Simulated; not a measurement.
# How long does HSE06 take for Hf3TaSi4O16?

The system is a supercell of composition Hf3TaSi4O16 with a charge of +1 per cell. A run at the HSE06 level (24 atoms, 1×1×1 shifted k mesh) needed 14 s, on one NVIDIA H100 GPU and 2 threads of an AMD EPYC 7R13 (Zen 3), building on an earlier run. Every run below took under a minute.

Cell: 24 atoms, edges of 6.647, 6.647 and 6.015 Å, angles of 90°, 11.07 Å³ per atom. Single points with forces, computed with an electronic-structure code. Settings: a 1×1×1 shifted k mesh; no spin polarisation. Each one ran with one NVIDIA H100 GPU and 2 threads of an AMD EPYC 7R13 (Zen 3).
- PBE (plane waves to 550 eV with PAW (an earlier set)): 1.7 s; gap 3.79 eV, largest force 0.015 eV/Å
- r²SCAN (plane waves to 500 eV with PAW (an earlier set)): 2.8 s; gap 4.18 eV, largest force 0.288 eV/Å
- HSE06 (plane waves to 420 eV with PAW (an earlier set); started from an earlier run; also populations and analysis of states): 14 s; gap 5.41 eV, largest force 0.408 eV/Å

No ratio to PBE is drawn for r²SCAN or HSE06, since the runs differ in settings.

Each time is the wall time of a single run on a shared host, where other jobs can slow it. Other jobs may have used the GPU too. The times of the program are those of a development build of December 2026. Gaps lie between the cell's highest filled and lowest empty level on the k mesh. The 1×1×1 mesh is coarse, and a denser one would cost more. Results belong to these settings; their convergence is not shown here.
